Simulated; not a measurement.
# SiH3TeCl at 6 levels of theory: results, times and hardware

SiH3TeCl has 6 atoms, and is taken here as neutral and with spin multiplicity 1. A run at the CCSD(T)/def2-TZVPP level (176 basis functions) finished in 51 s, on 2 threads of an Arm Neoverse V2.

Neighbour distances: Si–Te 2.28 Å, Cl–H 1.28 Å, H–H 0.75 Å. No bond of normal length joins HCl, SiTe and H2, which come within 2.37 Å. Single points, run with an electronic-structure code. Settings: def2-TZVPP (176 functions); core potential. Hardware for each run: 2 threads of an Arm Neoverse V2.

| Method | Energy (hartree) | Correlation energy (hartree) | HOMO–LUMO gap (eV) | Wall time | Notes |
| --- | --- | --- | --- | --- | --- |
| PBE-D4 | −1019.18002 | – | – | 1.6 s |  |
| r²SCAN-D4 | −1019.56386 | – | – | 3.4 s |  |
| B3LYP-D4 | −1019.66075 | – | – | 1.9 s |  |
| PBE0-D4 | −1019.25628 | – | 4.58 | 2.3 s |  |
| ωB97M-V | −1019.43766 | – | – | 8.0 s |  |
| CCSD(T) | −1018.00735 | −0.83306 | – | 51 s | 14 frozen orbitals |

On like hardware and at like settings, r²SCAN-D4 took about 2.2 times as long as PBE-D4, ωB97M-V about 5.2 times and CCSD(T) about 33 times.

The CCSD(T) run was launched with `dft run in.yaml --threads 2 --pin off --events-out ev --progress --plain --max-ram 4352MiB`.

Each time is the wall time of a single run on a host shared with other jobs, which makes it rough. The times of the program are those of a development build of December 2026. Unless noted, its times include a search for a lower state from other starts. Results belong to these settings; their convergence is not shown here.
